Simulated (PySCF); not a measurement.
# C4H4BrCl2F: results and run times by method

C4H4BrCl2F (SMILES FC(=CBr)CC(Cl)Cl) has 12 atoms, and is taken here as neutral and with spin multiplicity 1. A run at the PBE0/def2-SVP level (158 basis functions) finished in 6.7 s in PySCF, on 1 thread of an AMD EPYC 9R45 (Zen 5). Every run below took under a minute.

Neighbour distances include: C–Br 1.87 Å, C–Cl 1.78 Å, C–F 1.35 Å, C–C 1.33 to 1.53 Å. Single point, computed with PySCF 2.14.0 (with in-house routines). Settings: def2-SVP (158 functions); density fitting; continuum solvent, benzene. PBE0 took 6.7 s on 1 thread of an AMD EPYC 9R45 (Zen 5). Result: energy −3747.53697 hartree, HOMO–LUMO gap 6.82 eV, dipole 1.59 D.

The geometry is the same as above. NMR calculation with field gradients and fields on a grid, run with PySCF 2.14.0 (with in-house routines). Settings: pcSseg-1 (194 functions); density fitting; continuum solvent, benzene. KT3 took 21 s on 1 thread of an AMD EPYC 9R45 (Zen 5). Result: mean C shielding 85.0 ppm, mean H shielding 26.88 ppm, HOMO–LUMO gap 4.52 eV.

Each time is the wall time of a single run on a shared host, where other jobs can slow it. The results hold for the settings shown, and need not be converged.
